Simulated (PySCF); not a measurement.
# C2HgN2 at 4 levels of theory: results, times and hardware

C2HgN2 has 5 atoms, and is taken here as neutral and with spin multiplicity 1. A run at the CAM-B3LYP level (88 basis functions) finished in 2.9 s in PySCF, on 2 threads of an Arm Neoverse V2, building on an earlier run. Every run below took under ten seconds.

Neighbour distances: Hg–N 1.97 Å, C–N 1.18 Å. Single points with forces, run with PySCF 2.14.0. Settings: Hg def2-SVP with ECP60, N def2-SVP, C def2-SVP (88 functions); density fitting; started from an earlier run. Hardware for each run: 2 threads of an Arm Neoverse V2.

| Method | Energy (hartree) | HOMO–LUMO gap (eV) | Wall time |
| --- | --- | --- | --- |
| TPSS | −338.94941 | 4.84 | 3.3 s |
| HF | −336.94099 | 14.06 | 1.0 s |
| CAM-B3LYP | −338.82723 | 9.57 | 2.9 s |
| TPSSh | −338.91524 | 5.84 | 3.2 s |

No ratio to TPSS is drawn for CAM-B3LYP or TPSSh, because of a start from an earlier run.

The CAM-B3LYP run was launched with `OMP_NUM_THREADS=2 python run.py`.

Times are wall-clock times, each measured once on a host shared with other jobs, which makes it rough. Results belong to these settings; their convergence is not shown here.
